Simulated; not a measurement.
# Timings for CH6AlFSSi: PBE, CCSD(T) and more

CH6AlFSSi (SMILES [CH3][Al]([F])[S][SiH3]) has 11 atoms, and is taken here as neutral and with spin multiplicity 1. A run at the CCSD(T)/def2-TZVPP level (272 basis functions) finished in 2.3 min, on 4 threads of an Arm Neoverse V2. Every run below took under five minutes.

Neighbour distances include: Si–S 2.14 Å, Al–S 2.18 Å, Al–F 1.65 Å, Al–C 1.93 Å. Single points, run with an electronic-structure code. Each one ran with 4 threads of an Arm Neoverse V2.

| Method | Basis | Energy (hartree) | Correlation energy (hartree) | HOMO–LUMO gap (eV) | Dipole (D) | Wall time | Notes |
| --- | --- | --- | --- | --- | --- | --- | --- |
| PBE-D4 | def2-TZVPP (272 functions) | −1071.31067 | – | 5.21 | 2.29 | 2.5 s | also forces |
| r²SCAN-D4 | def2-TZVPP (272 functions) | −1071.77901 | – | 5.83 | 2.34 | 4.8 s | also forces |
| B3LYP-D4 | def2-TZVPP (272 functions) | −1072.00422 | – | 6.71 | 2.36 | 4.8 s | also forces |
| PBE0-D4 | def2-TZVPP (272 functions) | −1071.40580 | – | 7.17 | – | 3.2 s |  |
| ωB97X-V | def2-TZVPP (272 functions) | −1071.73106 | – | 11.40 | – | 8.5 s |  |
| B2PLYP | def2-TZVPP (272 functions) | −1071.46613 | – | – | – | 5.5 s | 17 frozen orbitals |
| MP2 | def2-QZVPP (504 functions) | −1070.34593 | −0.87369 | – | – | 20 s | 17 frozen orbitals |
| CCSD(T) | def2-TZVPP (272 functions) | −1070.32801 | −0.89000 | – | – | 2.3 min | 17 frozen orbitals |

At the same numerical settings on the same kind of machine, r²SCAN-D4/def2-TZVPP took about 1.9 times as long as PBE-D4/def2-TZVPP, and B3LYP-D4/def2-TZVPP about 1.9 times. No ratio to PBE-D4/def2-TZVPP is drawn for the other higher levels, since the runs differ in settings.

The CCSD(T)/def2-TZVPP run was launched with `dft run in.yaml --threads 4 --pin off --events-out ev --progress --plain --max-ram 10444MiB`.

Times are wall-clock times, each measured once on a shared host, where other jobs can slow it. The times of the program are those of a development build of December 2026. Unless noted, its times include a search for a lower state from other starts. The results hold for the settings shown, and need not be converged.
